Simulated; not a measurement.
What PBE and HSE06 cost for WP

The system is a crystal of composition WP. A run at the HSE06 level (2 atoms, 8×8×8 k mesh) needed 29 s, on 2 threads of an Arm Neoverse V2. Every run below took under a minute.

Cell: 2 atoms, space group Fm-3m, edges of 3.511 Å, angles of 60°, 15.31 Å³ per atom. Single points with forces and stress, computed with an electronic-structure code. Settings: no spin polarisation. Each run used 2 threads of an Arm Neoverse V2.

Method  Basis        k mesh    Gap (eV)  Pressure (GPa)  Wall time  Notes
PBE     PAW, 420 eV  12×12×12  none      0.0             0.91 s
r²SCAN  PAW, 500 eV  12×12×12  none      −2.9            3.2 s      also populations and fields on a grid
HSE06   PAW, 420 eV  8×8×8     none      −7.0            29 s       also populations and fields on a grid

No ratio to PBE is drawn for r²SCAN or HSE06, since the runs differ in settings.

The HSE06 run was launched with:
    dft run input.yaml --threads 2 --pin off --max-ram 2662MiB --backend cpu --events-out ev --progress --plain --runs-dir out

Times are wall-clock times, each measured once on a host shared with other jobs, which makes it rough. The times of the program are those of a development build of December 2026. Results belong to these settings; their convergence is not shown here.
